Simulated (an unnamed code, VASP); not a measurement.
# The cost of calculations on ZnCAs2

The system is a crystal of composition ZnCAs2. A relaxation of cell and atoms at the r²SCAN+rVV10 level (8 atoms, 6×4×4 k mesh) finished in 86 s in the unnamed code, on 4 threads of an Arm Neoverse V2.

Starting cell: 8 atoms, space group Pmc2_1, edges of 3.490, 6.436 and 5.901 Å, angles of 90°, 16.57 Å³ per atom. Relaxation of cell and atoms, computed with the unnamed code. Further output: fields on a grid. Settings: plane waves to 500 eV with PAW; a 6×4×4 k mesh; no spin polarisation. r²SCAN+rVV10 took 86 s on 4 threads of an Arm Neoverse V2. Result: relaxed volume 16.63 Å³/atom, no gap.

The cell is the same as at the start above. Single point with forces, stress and fields on a grid, run with VASP 6.6.1. Settings: plane waves to 600 eV with PAW (As, C, Zn); a 6×4×4 k mesh; no spin polarisation; PBEsol with 1 MPI rank on an AMD EPYC (Zen 5). Result: gap 0.03 eV, pressure 0.6 GPa, largest force 0.049 eV/Å.

The r²SCAN+rVV10 run was launched with `dft run input.yaml --threads 4 --pin off --max-ram 4608MiB --backend cpu --events-out ev --progress --plain --runs-dir out`.

Times are wall-clock times, each measured once on a host shared with other jobs, which makes it rough. The times of the unnamed code are those of a development build of December 2026. Gaps are read on the k mesh, which can miss the band edges. Results belong to these settings; their convergence is not shown here.
